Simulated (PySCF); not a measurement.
# How long does G₀W₀@PBE0 take for BH2SeCl?

The system is BH2SeCl in a periodic box. A run at the G₀W₀@PBE0 level (5 atoms, 1×1×1 k mesh) finished in 11 s in PySCF, on 2 threads of an Arm Neoverse V2, building on an earlier run.

Cell: 5 atoms, edges of 14.000, 12.000 and 10.000 Å, angles of 90°. Single points, run with PySCF 2.14.0. Settings: Gaussian basis def2-svp (all-electron); a 1×1×1 k mesh; no spin polarisation; integrals read from an earlier run. Each run used 2 threads of an Arm Neoverse V2.

| Method | Gap (eV) | Correlation energy (eV/atom) | Wall time | Notes |
| --- | --- | --- | --- | --- |
| RPA@PBE | – | −3.843 | 17 s | 15 frozen bands; time includes a second solve with a finite-size correction |
| G₀W₀@PBE0 | 9.99 | – | 11 s | 15 frozen bands |

No cost ratio is given, because of a start from an earlier run. The 9.99 eV of G₀W₀@PBE0 is a quasiparticle gap; its starting point has 6.48 eV.

The G₀W₀@PBE0 run was launched with `OMP_NUM_THREADS=2 python -u run.py > log`.

Each time is the wall time of a single run on a host shared with other jobs, which makes it rough. Gaps lie between the cell's highest filled and lowest empty level on the k mesh. The results hold for the settings shown, and need not be converged.
